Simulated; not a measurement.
# How long does PBE0 take for C2H7N3O?

C2H7N3O has 13 atoms, and is taken here with a charge of −1 and with spin multiplicity 2. A run at the PBE0-D4/aug-cc-pVDZ level (201 basis functions) finished in 52 s, on 4 threads of an Arm Neoverse V1. Every run below took under a minute.

Neighbour distances include: C–O 1.42 to 1.45 Å, C–N 1.40 to 1.43 Å, C–C 1.46 Å, N–H 1.01 Å. Single point with forces, computed with an electronic-structure code. Settings: 6-31G* (98 functions); restricted open-shell. ωB97 took 17 s on 4 threads of an Arm Neoverse V1. Result: energy −319.62159 hartree.

Another geometry was used too. Neighbour distances include: C–O 1.45 Å, C–N 1.34 to 1.39 Å, C–C 1.55 Å, N–H 1.01 to 1.10 Å. The geometry need not be a minimum. Single point with forces, computed with an electronic-structure code. Settings: aug-cc-pVDZ (201 functions); unrestricted. PBE0-D4 took 52 s on 4 threads of an Arm Neoverse V1. Result: energy −319.53850 hartree.

The PBE0-D4/aug-cc-pVDZ run was launched with `dft run in.yaml --threads 4 --pin off --events-out ev --progress --plain --max-ram 10444MiB`.

Times are wall-clock times, each measured once on a shared host, where other jobs can slow it. The times of the program are those of a development build of December 2026. Unless noted, its times include a search for a lower state from other starts. Results belong to these settings; their convergence is not shown here.
